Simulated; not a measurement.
# C3H6GaNS at 2 levels of theory: results, times and hardware

C3H6GaNS (SMILES [CH3][GaH][CH](S)C#N) has 12 atoms, and is taken here as neutral and with spin multiplicity 1. A run at the r²SCAN-D4/def2-SVP level (136 basis functions) took 2.5 s, on 2 threads of an Intel Xeon Platinum 8375C (Ice Lake). Every run below took under ten seconds.

Neighbour distances include: Ga–C 2.03 to 2.10 Å, C–S 1.85 Å, C–N 1.15 Å, C–C 1.42 Å. Single points, computed with an electronic-structure code. Each run used 2 threads of an Intel Xeon Platinum 8375C (Ice Lake).
- r²SCAN-D4 (def2-SVP, 136 functions; no search from other starts): 2.5 s; energy −2495.05282 hartree, HOMO–LUMO gap 3.49 eV
- HF (STO-3G, 53 functions): 1.2 s; energy −2463.44844 hartree

No cost ratio is given, since the runs differ in settings.

The r²SCAN-D4/def2-SVP run was launched with `dft run input.yaml --threads 2 --pin off --max-ram 5220MiB --events-out events.jsonl --progress --plain --runs-dir runs`.

Each time is the wall time of a single run on a host shared with other jobs, which makes it rough. The times of the program are those of a development build of December 2026. Unless noted, its times include a search for a lower state from other starts. Results belong to these settings; their convergence is not shown here.
